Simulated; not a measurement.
# HfH3O3Br at 2 levels of theory: results, times and hardware

HfH3O3Br has 8 atoms, and is taken here as neutral and with spin multiplicity 1. A geometry optimisation at the PBE0-D4/def2-TZVP level (199 basis functions) finished in 19 s, on one NVIDIA H100 GPU and 2 threads of an AMD EPYC 7R13 (Zen 3). Every run below took under a minute.

Neighbour distances at the start: Hf–Br 2.43 Å, Hf–O 1.86 Å, Hf–H 2.53 to 2.54 Å, O–H 0.96 Å. Geometry optimisation, run with an electronic-structure code. Settings: def2-TZVP (199 functions); core potential. PBE0-D4 took 19 s on one NVIDIA H100 GPU and 2 threads of an AMD EPYC 7R13 (Zen 3). Result: energy −2849.49815 hartree, dipole 3.91 D.

Another geometry was used too. Neighbour distances: Hf–Br 2.45 Å, Hf–O 1.86 Å, Hf–H 2.45 to 2.51 Å, O–H 0.96 Å. Single point, run with an electronic-structure code. Settings: def2-SVP (121 functions); no search from other starts; core potential. r²SCAN-D4 took 4.5 s on 2 threads of an Arm Neoverse V1. Result: energy −2849.31846 hartree, HOMO–LUMO gap 6.35 eV.

The PBE0-D4/def2-TZVP run was launched with `dft run in.yaml --threads 2 --pin off --events-out ev --progress --plain --max-ram 22528MiB --backend cuda --devices 0, --max-vram 18GiB`.

Each time is the wall time of a single run on a shared host, where other jobs can slow it. Other jobs may have used the GPU too. The times of the program are those of a development build of December 2026. Unless noted, its times include a search for a lower state from other starts. Results belong to these settings; their convergence is not shown here.
